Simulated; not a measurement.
# The cost of calculations on C5H14FGeNO

C5H14FGeNO (SMILES CC[N](C)[Ge]([CH3])([F])[O]C) has 23 atoms, and is taken here as neutral and with spin multiplicity 1. A run at the CCSD(T)/def2-TZVPP level (492 basis functions) took 60 s, on one NVIDIA H100 GPU and 5 threads of an AMD EPYC 7R13 (Zen 3). Every run below took under five minutes.

Neighbour distances include: Ge–F 1.74 Å, Ge–O 1.76 Å, Ge–N 1.82 Å, Ge–C 1.93 Å. Single points, run with an electronic-structure code. Hardware for each run: one NVIDIA H100 GPU and 5 threads of an AMD EPYC 7R13 (Zen 3).

| Method | Basis | Energy (hartree) | Correlation energy (hartree) | HOMO–LUMO gap (eV) | Dipole (D) | Wall time | Notes |
| --- | --- | --- | --- | --- | --- | --- | --- |
| LDA | def2-TZVPP (492 functions) | −2499.37082 | – | 4.86 | – | 12 s |  |
| revPBE-D4 | def2-TZVPP (492 functions) | −2505.78056 | – | 5.03 | – | 11 s |  |
| B97M-V | def2-TZVPP (492 functions) | −2505.58278 | – | 5.51 | – | 8.0 s |  |
| r²SCAN-D4 | def2-TZVPP (492 functions) | −2505.79702 | – | 5.75 | 2.00 | 10 s | also forces |
| BHLYP-D4 | def2-TZVPP (492 functions) | −2505.80177 | – | 9.13 | – | 16 s |  |
| HSE06-D4 | def2-TZVPP (492 functions) | −2505.27754 | – | 6.41 | – | 16 s |  |
| PBE0-D4 | def2-TZVPP (492 functions) | −2505.30095 | – | 7.18 | – | 8.0 s |  |
| PBE-QIDH | def2-TZVPP (492 functions) | −2504.91055 | – | – | – | 18 s | 17 frozen orbitals |
| MP2 | def2-QZVPP (965 functions) | −2504.13078 | −2.21029 | – | – | 25 s | 17 frozen orbitals |
| RPA@PBE | def2-TZVPP (492 functions) | −2504.67699 | −2.93651 | – | – | 9.1 s | 17 frozen orbitals |
| CCSD(T) | def2-TZVPP (492 functions) | −2503.82489 | −1.96669 | – | – | 60 s | 17 frozen orbitals |

No ratio to LDA/def2-TZVPP is drawn for the higher levels, because of different settings or a GPU on a shared host. A busy host probably lengthened several of these runs.

The CCSD(T)/def2-TZVPP run was launched with `dft run in.yaml --threads 5 --pin off --events-out ev --progress --plain --max-ram 66560MiB --backend cuda --devices 0, --max-vram 37GiB`.

Each time is the wall time of a single run on a host shared with other jobs, which makes it rough. Other jobs may have used the GPU too. The times of the program are those of a development build of December 2026. Unless noted, its times include a search for a lower state from other starts. Results belong to these settings; their convergence is not shown here.
